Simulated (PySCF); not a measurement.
# CeSF at 2 levels of theory: results, times and hardware

CeSF has 3 atoms, and is taken here with a charge of −1 and with spin multiplicity 1. A run at the TPSSh level (63 basis functions) took 2.3 s in PySCF, on 2 threads of an Arm Neoverse V1, building on an earlier run. Every run below took under ten seconds.

Neighbour distances: Ce–S 2.65 Å, Ce–F 2.25 Å. Single points with forces, computed with PySCF 2.14.0. Settings: Ce lcecp-0-SVP with ECP48, S def2-SVP, F def2-SVP (63 functions); density fitting; 2 f electrons in the core, outside the multiplicity; started from an earlier run. Each one ran with 2 threads of an Arm Neoverse V1.
- M06-L: 2.9 s; energy −524.61001 hartree, HOMO–LUMO gap 1.27 eV
- TPSSh: 2.3 s; energy −524.64345 hartree, HOMO–LUMO gap 1.36 eV

No cost ratio is given, because of a start from an earlier run. The highest filled level lies above zero in at least one run, where the extra charge is then held only by the finite basis.

The TPSSh run was launched with `OMP_NUM_THREADS=2 python run.py`.

Times are wall-clock times, each measured once on a shared host, where other jobs can slow it. Results belong to these settings; their convergence is not shown here.
